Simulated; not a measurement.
# How long does CCSD(T) take for SiSbH3F2?

SiSbH3F2 (SMILES F[SiH](F)[SbH2]) has 7 atoms, and is taken here as neutral and with spin multiplicity 1. A run at the CCSD(T)/def2-SVP level (87 basis functions) needed 2.8 s, on 2 threads of an Intel Xeon 6975P-C (Granite Rapids).

Neighbour distances: Si–Sb 2.56 Å, Si–F 1.62 Å, Sb–H 1.72 Å, Si–H 1.49 Å. Single points, run with an electronic-structure code. Settings: core potential. Each run used 2 threads of an Intel Xeon 6975P-C (Granite Rapids).

| Method | Basis | Energy (hartree) | Correlation energy (hartree) | HOMO–LUMO gap (eV) | Dipole (D) | Wall time | Notes |
| --- | --- | --- | --- | --- | --- | --- | --- |
| PBE0 | def2-TZVPD (206 functions) | −731.15561 | – | 6.85 | 1.86 | 3.6 s | also forces |
| MP2 | def2-TZVPP (196 functions) | −730.02237 | −0.97375 | – | – | 2.2 s | 11 frozen orbitals |
| CCSD(T) | def2-SVP (87 functions) | −729.29719 | −0.63145 | – | – | 2.8 s | 11 frozen orbitals |

No ratio to PBE0/def2-TZVPD is drawn for MP2/def2-TZVPP or CCSD(T)/def2-SVP, since the runs differ in settings.

Another geometry was used too. Neighbour distances: Si–Sb 2.51 Å, Si–F 1.61 Å, Sb–H 1.69 Å, Si–H 1.45 Å. Single point, computed with an electronic-structure code. Settings: def2-SVP (87 functions); no search from other starts; core potential. r²SCAN-D4 took 0.68 s on 2 threads of an Intel Xeon 6975P-C (Granite Rapids). Result: energy −731.06446 hartree, HOMO–LUMO gap 5.62 eV.

The CCSD(T)/def2-SVP run was launched with `dft run input.yaml --threads 2 --pin off --max-ram 5220MiB --events-out events.jsonl --progress --plain --runs-dir runs`.

Times are wall-clock times, each measured once on a shared host, where other jobs can slow it. The times of the program are those of a development build of December 2026. Unless noted, its times include a search for a lower state from other starts. The results hold for the settings shown, and need not be converged.
